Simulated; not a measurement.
# Timings for C2H2AlN: HF and r²SCAN

C2H2AlN (SMILES [C]=C=[N][AlH2]) has 6 atoms, and is taken here as neutral and with spin multiplicity 3, which need not be its ground state. A run at the r²SCAN-D4/def2-SVP level (70 basis functions) took 2.1 s, on 2 threads of an Arm Neoverse V1. Every run below took under ten seconds.

Neighbour distances: Al–N 1.79 Å, C–N 1.23 Å, C–C 1.30 Å, Al–H 1.54 Å. Single points, computed with an electronic-structure code. Settings: unrestricted. Hardware for each run: 2 threads of an Arm Neoverse V1.
- r²SCAN-D4 (def2-SVP, 70 functions; no search from other starts): 2.1 s; energy −374.15603 hartree
- HF (STO-3G, 26 functions): 0.18 s; energy −368.58538 hartree

No cost ratio is given, since the runs differ in settings. ⟨S²⟩ of the unrestricted determinant reaches 2.15, against 2.00 for a pure spin state.

The r²SCAN-D4/def2-SVP run was launched with `dft run input.yaml --threads 2 --pin off --max-ram 4350MiB --events-out events.jsonl --progress --plain --runs-dir runs`.

Each time is the wall time of a single run on a host shared with other jobs, which makes it rough. The times of the program are those of a development build of December 2026. Unless noted, its times include a search for a lower state from other starts. The results hold for the settings shown, and need not be converged.
